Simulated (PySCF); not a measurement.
# How long does PBE0 take for C6H11O2P?

C6H11O2P (SMILES CC(=O)CP1(=O)CC1C) has 20 atoms, and is taken here as neutral and with spin multiplicity 1. An NMR calculation at the PBE0/pcSseg-1 level (215 basis functions) finished in 29 s in PySCF, on 1 thread of an Intel Xeon 6975P-C (Granite Rapids). Every run below took under a minute.

Neighbour distances include: P–O 1.50 Å, C–P 1.79 to 1.83 Å, C–O 1.21 Å, C–C 1.50 to 1.56 Å. NMR calculations, computed with PySCF 2.14.0 (with in-house routines). Settings: pcSseg-1 (215 functions); density fitting. Each one ran with 1 thread of an Intel Xeon 6975P-C (Granite Rapids).
- PBE0 (continuum solvent, chloroform): 29 s; mean C shielding 126.7 ppm, mean H shielding 29.24 ppm, HOMO–LUMO gap 6.37 eV
- WP04: 29 s; mean C shielding 114.5 ppm, mean H shielding 29.70 ppm, HOMO–LUMO gap 5.23 eV

No cost ratio is given, since the runs differ in settings.

Times are wall-clock times, each measured once on a shared host, where other jobs can slow it. Results belong to these settings; their convergence is not shown here.
